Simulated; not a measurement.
# The cost of calculations on CH7LiN2Si

CH7LiN2Si (SMILES [Li][NH]CN[SiH3]) has 12 atoms, and is taken here as neutral and with spin multiplicity 1. A run at the r²SCAN-D4/def2-SVP level (104 basis functions) finished in 2.0 s, on 2 threads of an Arm Neoverse V1. Every run below took under ten seconds.

Neighbour distances include: Si–N 1.71 Å, C–N 1.42 to 1.46 Å, Li–N 1.72 Å, Si–H 1.47 to 1.49 Å. Single points, run with an electronic-structure code. Each one ran with 2 threads of an Arm Neoverse V1.

| Method | Basis | Energy (hartree) | Wall time | Notes |
| --- | --- | --- | --- | --- |
| r²SCAN-D4 | def2-SVP (104 functions) | −448.50926 | 2.0 s | no search from other starts |
| HF | STO-3G (36 functions) | −441.88552 | 0.16 s |  |

No cost ratio is given, since the runs differ in settings.

The r²SCAN-D4/def2-SVP run was launched with `dft run input.yaml --threads 2 --pin off --max-ram 4350MiB --events-out events.jsonl --progress --plain --runs-dir runs`.

Times are wall-clock times, each measured once on a host shared with other jobs, which makes it rough. The times of the program are those of a development build of December 2026. Unless noted, its times include a search for a lower state from other starts. Results belong to these settings; their convergence is not shown here.
